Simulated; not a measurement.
ZrH3OCl2F at 2 levels of theory: results, times and hardware

ZrH3OCl2F has 8 atoms, and is taken here as neutral and with spin multiplicity 1. A geometry optimisation at the PBE0/def2-SVP level (110 basis functions) took 40 s, on 2 threads of an Arm Neoverse V2.

Neighbour distances at the start include: Zr–Cl 2.35 Å, Zr–F 1.88 Å, Zr–O 2.00 Å, O–H 0.96 Å. No bond of normal length joins ZrHOCl2F and H2, which come within 2.22 Å. Geometry optimisation, run with an electronic-structure code. Settings: def2-SVP (110 functions); core potential. PBE0 took 40 s on 2 threads of an Arm Neoverse V2. Result: energy −1143.69159 hartree, dipole 3.13 D.

Neighbour distances at the start include: Zr–Cl 2.37 Å, Zr–F 1.90 Å, Zr–O 2.01 Å, O–H 0.97 Å. No bond of normal length joins ZrHOCl2F and H2, which come within 2.22 Å. Geometry optimisation, computed with an electronic-structure code. Settings: def2-SVP (110 functions); core potential. BLYP-D4 took 62 s on 2 threads of an Arm Neoverse V1. Result: energy −1144.14125 hartree, dipole 2.93 D.

The PBE0 run was launched with:
    dft run input.yaml --threads 2 --pin off --max-ram 3072MiB --backend cpu --events-out ev --progress --plain --runs-dir out

Times are wall-clock times, each measured once on a host shared with other jobs, which makes it rough. The program was a development build of December 2026, and later builds may differ in speed. Unless noted, its times include a search for a lower state from other starts. Results belong to these settings; their convergence is not shown here.
